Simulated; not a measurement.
# The cost of calculations on CdP2

The system is a crystal of composition CdP2. A relaxation of cell and atoms at the r²SCAN level (12 atoms, 3×5×5 k mesh) finished in 7.0 min, on 2 threads of an Arm Neoverse V1, building on an earlier run. Every run below took under ten minutes.

Starting cell: 12 atoms, space group Pna2_1, edges of 9.833, 5.371 and 5.136 Å, angles of 90°, 22.60 Å³ per atom. Relaxation of cell and atoms, computed with an electronic-structure code. Further output: DOS, Bader charges, populations and fields on a grid. Settings: plane waves to 500 eV with PAW; a 3×5×5 k mesh; no spin polarisation; started from an earlier run. r²SCAN took 7.0 min on 2 threads of an Arm Neoverse V1. Result: relaxed volume 23.39 Å³/atom, gap 1.72 eV.

Starting cell: 12 atoms, space group Pna2_1, edges of 9.941, 5.430 and 5.198 Å, angles of 90°, 23.38 Å³ per atom. Relaxation of cell and atoms, run with an electronic-structure code. Settings: plane waves to 420 eV with PAW; a 4×6×6 k mesh; no spin polarisation. PBE-D3(BJ) took 87 s on 4 threads of an Arm Neoverse V2. Result: relaxed volume 22.92 Å³/atom, gap 1.52 eV.

The r²SCAN run was launched with `dft run input.yaml --threads 2 --pin off --max-ram 3584MiB --backend cpu --events-out ev --progress --plain --runs-dir out`.

Each time is the wall time of a single run on a host shared with other jobs, which makes it rough. The program was a development build of December 2026, and later builds may differ in speed. Gaps are read on the k mesh, which can miss the band edges. The results hold for the settings shown, and need not be converged.
